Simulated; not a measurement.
# How long does CCSD(T) take for GaBH2F2?

GaBH2F2 (SMILES F[B](F)[GaH2]) has 6 atoms, and is taken here as neutral and with spin multiplicity 1. A run at the CCSD(T)/def2-TZVPP level (169 basis functions) took 60 s, on 2 threads of an Arm Neoverse V1. Every run below took under five minutes.

Neighbour distances: Ga–B 2.11 Å, B–F 1.32 Å, Ga–H 1.57 Å. Single points, run with an electronic-structure code. Settings: def2-TZVPP (169 functions). Each run used 2 threads of an Arm Neoverse V1.

| Method | Energy (hartree) | Correlation energy (hartree) | HOMO–LUMO gap (eV) | Wall time | Notes |
| --- | --- | --- | --- | --- | --- |
| PBE-D4 | −2150.25773 | – | – | 2.2 s |  |
| r²SCAN-D4 | −2150.67124 | – | – | 3.6 s |  |
| B3LYP-D4 | −2150.84536 | – | – | 2.4 s |  |
| PBE0-D4 | −2150.30234 | – | 6.13 | 2.2 s |  |
| ωB97M-V | −2150.61568 | – | – | 8.5 s |  |
| CCSD(T) | −2149.02754 | −0.85609 | – | 60 s | 12 frozen orbitals |

On like hardware and at like settings, r²SCAN-D4 took about 1.6 times as long as PBE-D4, ωB97M-V about 3.8 times and CCSD(T) about 27 times.

The CCSD(T) run was launched with `dft run in.yaml --threads 2 --pin off --events-out ev --progress --plain --max-ram 4352MiB`.

Each time is the wall time of a single run on a shared host, where other jobs can slow it. The program was a development build of December 2026, and later builds may differ in speed. Unless noted, its times include a search for a lower state from other starts. The results hold for the settings shown, and need not be converged.
